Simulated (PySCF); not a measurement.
# C2H7O2P at 6 levels of theory: results, times and hardware

C2H7O2P (SMILES CP(C)(=O)O) has 12 atoms, and is taken here as neutral and with spin multiplicity 1. An NMR calculation at the B3LYP/pcSseg-2 level (285 basis functions) finished in 32 s in PySCF, on 1 thread of an Arm Neoverse V2.

Neighbour distances: P–O 1.49 to 1.64 Å, C–P 1.80 to 1.81 Å, O–H 0.97 Å, C–H 1.10 Å. NMR calculations, computed with PySCF 2.14.0 (with in-house routines). Settings: pcSseg-2 (285 functions); density fitting. Each run used 1 thread of an Arm Neoverse V2.

| Method | Mean C shielding (ppm) | Mean H shielding (ppm) | HOMO–LUMO gap (eV) | Wall time |
| --- | --- | --- | --- | --- |
| B97-D | 160.1 | 29.95 | 6.05 | 42 s |
| PBE | 160.0 | 29.75 | 5.93 | 40 s |
| B3LYP | 160.1 | 29.95 | 7.58 | 32 s |
| BHandHLYP | 165.9 | 30.00 | 10.06 | 29 s |
| PBE0 | 165.2 | 29.81 | 8.14 | 32 s |

With matching settings and hardware, PBE0 took about 0.81 times as long as PBE. A ratio under one can come from fewer iterations or a quieter host. No ratio to PBE is drawn for BHandHLYP, because of possibly different loads on the hosts.

Another geometry was used too. Neighbour distances: P–O 1.47 to 1.62 Å, C–P 1.83 Å, O–H 0.96 Å, C–H 1.08 to 1.09 Å. Single point with forces, run with PySCF 2.14.0. Settings: def2-TZVP (203 functions). r²SCAN took 12 min on 1 thread of an Intel Xeon at 2.5 GHz (Skylake/Cascade Lake). Result: energy −572.27774 hartree, HOMO–LUMO gap 7.53 eV, dipole 2.72 D.

The r²SCAN/def2-TZVP run was launched with `OMP_NUM_THREADS=1 python calc.py`.

Each time is the wall time of a single run on a host shared with other jobs, which makes it rough. The results hold for the settings shown, and need not be converged.
